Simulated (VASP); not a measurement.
Timings for CuGa16As16: PBE and PBE0

The system is a supercell of composition CuGa16As16 with a charge of +1 per cell. A run at the PBE0 level (33 atoms, 1×1×1 k mesh) needed 3.8 min in VASP, on one NVIDIA H100 GPU and 1 MPI rank on an AMD EPYC 7R13 (Zen 3).

Cell: 33 atoms, edges of 9.812 Å, angles of 109.5°, 22.04 Å³ per atom. Single points with forces and stress, computed with VASP 6.6.1. Settings: plane waves to 520 eV with PAW (As, Cu, Ga_d); a 1×1×1 k mesh; no spin polarisation.

Method  Largest force (eV/Å)  Wall time  Hardware                                             Notes
PBE     0.038                 6.4 min    1 MPI rank, Intel Xeon                               also fields on a grid
PBE0    0.247                 3.8 min    1 × NVIDIA H100 + 1 MPI rank, AMD EPYC 7R13 (Zen 3)  PRECFOCK = Fast

No ratio is drawn from the two times, since the runs differ in hardware and settings. The time of PBE0 includes a first step with PBE, which took 76 s. A busy host probably lengthened the run of PBE0.

Each step of the PBE0 run was launched with:
    mpirun -np 1 vasp_gam > vasp.out

Times are wall-clock times, each measured once on a host shared with other jobs, which makes it rough. Other jobs may have used the GPU too. The 1×1×1 mesh is coarse, and a denser one would cost more. The results hold for the settings shown, and need not be converged.
